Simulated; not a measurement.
# How long does r²SCAN take for WO3?

The system is a crystal of composition WO3. A run at the r²SCAN level (16 atoms, 4×4×4 k mesh) needed 2.6 min, on 1 thread of an Intel Xeon Platinum 8375C (Ice Lake).

Cell: 16 atoms, space group P2_13, edges of 6.139 Å, angles of 90°, 14.46 Å³ per atom. Single points, run with an electronic-structure code. Settings: a 4×4×4 k mesh; no spin polarisation. Each one ran with 1 thread of an Intel Xeon Platinum 8375C (Ice Lake).
- PBE (plane waves to 420 eV with PAW; started from an earlier run; also analysis of states): 37 s; gap 2.82 eV
- r²SCAN (plane waves to 500 eV with PAW; also forces, stress, bands on a path, DOS, populations and fields on a grid): 2.6 min; gap 3.11 eV, pressure −5.3 GPa, largest force 0.362 eV/Å

No cost ratio is given, since the runs differ in settings.

The r²SCAN run was launched with `dft run input.yaml --threads 1 --pin off --max-ram 2560MiB --backend cpu --events-out ev --progress --plain --runs-dir out`.

Each time is the wall time of a single run on a host shared with other jobs, which makes it rough. The times of the program are those of a development build of December 2026. Gaps are read on the k mesh, which can miss the band edges. The results hold for the settings shown, and need not be converged.
